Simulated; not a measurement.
# CH4FGaSi: results and run times by method

CH4FGaSi (SMILES F[SiH]1[CH2][GaH]1) has 8 atoms, and is taken here as neutral and with spin multiplicity 3, which need not be its ground state. A run at the CAM-B3LYP-D4/6-31G* level (86 basis functions) finished in 6.0 s, on 2 threads of an Arm Neoverse V1. Every run below took under ten seconds.

Neighbour distances include: Ga–Si 2.30 Å, Ga–C 2.06 Å, Si–F 1.60 Å, Si–C 1.84 Å. Single points with forces, run with an electronic-structure code. Each one ran with 2 threads of an Arm Neoverse V1.
- B97 (6-31G, 66 functions; unrestricted): 9.5 s; energy −2353.98631 hartree, dipole 1.09 D
- CAM-B3LYP-D4 (6-31G*, 86 functions; restricted open-shell; density fitting): 6.0 s; energy −2354.38249 hartree, dipole 1.03 D

No cost ratio is given, since the runs differ in settings.

The CAM-B3LYP-D4/6-31G* run was launched with `dft run in.yaml --threads 2 --pin off --events-out ev --progress --plain --max-ram 4352MiB`.

Times are wall-clock times, each measured once on a shared host, where other jobs can slow it. The times of the program are those of a development build of December 2026. Unless noted, its times include a search for a lower state from other starts. The results hold for the settings shown, and need not be converged.
